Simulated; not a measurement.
Timings for C4H8BNSi: r²SCAN, CCSD(T) and more

C4H8BNSi (SMILES Bc1cccn1[SiH3]) has 15 atoms, and is taken here as neutral and with spin multiplicity 1. A run at the CCSD(T)/def2-SVP level (142 basis functions) needed 15 s, on 2 threads of an Intel Xeon 6975P-C (Granite Rapids). Every run below took under a minute.

Neighbour distances include: Si–N 1.80 Å, C–N 1.37 to 1.42 Å, C–C 1.40 to 1.42 Å, B–C 1.51 Å. Single points, run with an electronic-structure code. Each one ran with 2 threads of an Intel Xeon 6975P-C (Granite Rapids).

Method   Basis                       Energy (hartree)  Correlation energy (hartree)  Wall time  Notes
MP2      def2-TZVPP (340 functions)  −525.35554        −1.06905                      11 s       11 frozen orbitals
CCSD(T)  def2-SVP (142 functions)    −524.89868        −0.97153                      15 s       11 frozen orbitals

No ratio is drawn from the two times, since the runs differ in settings.

Another geometry was used too. Neighbour distances include: Si–N 1.75 Å, C–N 1.36 to 1.39 Å, C–C 1.37 to 1.40 Å, B–C 1.51 Å. Single point, run with an electronic-structure code. Settings: def2-SVP (142 functions); no search from other starts. r²SCAN-D4 took 1.6 s on 2 threads of an Intel Xeon 6975P-C (Granite Rapids). Result: energy −525.89430 hartree, HOMO–LUMO gap 3.87 eV.

The CCSD(T)/def2-SVP run was launched with:
    dft run input.yaml --threads 2 --pin off --max-ram 5220MiB --events-out events.jsonl --progress --plain --runs-dir runs

Times are wall-clock times, each measured once on a host shared with other jobs, which makes it rough. The program was a development build of December 2026, and later builds may differ in speed. Unless noted, its times include a search for a lower state from other starts. Results belong to these settings; their convergence is not shown here.
